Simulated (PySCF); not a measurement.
# How long does PBE0 take for C5H7N?

C5H7N (SMILES C=NC1=CCC1) has 13 atoms, and is taken here as neutral and with spin multiplicity 1. An NMR calculation at the PBE0/pcSseg-1 level (137 basis functions) needed 16 s in PySCF, on 1 thread of an Arm Neoverse V1.

Neighbour distances: C–N 1.26 to 1.36 Å, C–C 1.34 to 1.55 Å, C–H 1.07 to 1.09 Å. NMR calculations with field gradients and fields on a grid, computed with PySCF 2.14.0 (with in-house routines). Settings: pcSseg-1 (137 functions); density fitting.

| Method | Mean C shielding (ppm) | Mean H shielding (ppm) | HOMO–LUMO gap (eV) | Wall time | Hardware | Notes |
| --- | --- | --- | --- | --- | --- | --- |
| B97-D | 84.0 | 27.37 | 3.67 | 32 s | 1 thread, Intel Xeon at 2.7 GHz | also a triplet excitation |
| PBE0 | 86.1 | 27.23 | 5.67 | 16 s | 1 thread, Arm Neoverse V1 |  |

No ratio is drawn from the two times, since the runs differ in hardware and settings.

Times are wall-clock times, each measured once on a shared host, where other jobs can slow it. The results hold for the settings shown, and need not be converged.
